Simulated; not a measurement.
# Timings for Y2O3: LDA, CCSD(T) and more

Y2O3 has 5 atoms, and is taken here with a charge of −1 and with spin multiplicity 2. A run at the CCSD(T)/def2-SVPD level (137 basis functions) needed 3.1 min, on 4 threads of an Intel Xeon at 2.5 GHz, building on an earlier run. Every run below took under five minutes.

Neighbour distances: Y–Y 2.77 Å, Y–O 2.09 Å. Single points, run with an electronic-structure code. Settings: unrestricted; no search from other starts. Each one ran with 4 threads of an Intel Xeon at 2.5 GHz.

| Method | Basis | Energy (hartree) | Correlation energy (hartree) | Wall time | Notes |
| --- | --- | --- | --- | --- | --- |
| LDA | def2-TZVPD (200 functions) | −300.92146 | – | 3.3 s | core potential; started from an earlier run |
| BLYP-D4 | def2-TZVPD (200 functions) | −302.62985 | – | 7.0 s | core potential; started from an earlier run |
| r²SCAN-D4 | def2-TZVPD (200 functions) | −302.62571 | – | 12 s | core potential; started from an earlier run |
| HF | STO-3G (69 functions) | −6816.57424 | – | 3.5 s |  |
| PBE0-D4 | def2-TZVPD (200 functions) | −302.42209 | – | 10 s | core potential; started from an earlier run |
| r²SCANh-D4 | def2-TZVPD (200 functions) | −302.57733 | – | 15 s | core potential; started from an earlier run |
| MP2 | def2-TZVPD (200 functions) | −301.92435 | −1.26775 | 9.5 s | 3 frozen orbitals; core potential; started from an earlier run |
| CCSD(T) | def2-SVPD (137 functions) | −301.45513 | −1.07401 | 3.1 min | 3 frozen orbitals; core potential; started from an earlier run |

No ratio to LDA/def2-TZVPD is drawn for the higher levels, because of different settings or a start from an earlier run. The highest filled level lies above zero in at least one run, where the extra charge is then held only by the finite basis. The T1 diagnostic reaches 0.068, so coupled cluster is less dependable here than usual.

The CCSD(T)/def2-SVPD run was launched with `dft run in.yaml --threads 4 --pin off --events-out ev --progress --plain --max-ram 4787MiB`.

Each time is the wall time of a single run on a host shared with other jobs, which makes it rough. The times of the program are those of a development build of December 2026. The results hold for the settings shown, and need not be converged.
